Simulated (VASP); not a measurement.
# How long does HSE06 take for Pb?

The system is a periodic cell of composition Pb. A run at the HSE06 level (1 atom, 1×1×1 k mesh) finished in 23 min in VASP, with 1 MPI rank on an AMD EPYC (Zen 5).

Cell: 1 atom, edges of 14.000, 14.400 and 14.800 Å, angles of 90°. Single points with populations, computed with VASP 6.6.1. Settings: a 1×1×1 k mesh; spin-polarised; symmetry off.
- PBE (plane waves to 400 eV with PAW (Pb_d)): 12 min with 1 MPI rank on an Intel Xeon; no gap, net moment 2.00 μB
- r²SCAN (plane waves to 440 eV with PAW (Pb_d); also fields on a grid): 16 min with 1 MPI rank on an AMD EPYC (Zen 5); no gap, net moment 2.00 μB
- HSE06 (plane waves to 400 eV with PAW (Pb_d)): 23 min with 1 MPI rank on an AMD EPYC (Zen 5); gap 0.98 eV, net moment 2.00 μB
- PBE0 (plane waves to 400 eV with PAW (Pb_d)): 20 min with 1 MPI rank on an AMD EPYC (Zen 5); gap 1.75 eV, net moment 2.00 μB

No ratio to PBE is drawn for r²SCAN, HSE06 or PBE0, since the runs differ in hardware or settings. HSE06 gives a gap of 0.98 eV where PBE gives none. The times of r²SCAN, HSE06 and PBE0 include a first step with PBE, which took 4.9 min, 3.9 min and 3.9 min.

Each step of the HSE06 run was launched with `mpirun -np 1 vasp_gam > vasp.out`.

Each time is the wall time of a single run on a shared host, where other jobs can slow it. Gaps lie between the cell's highest filled and lowest empty level on the k mesh. Results belong to these settings; their convergence is not shown here.
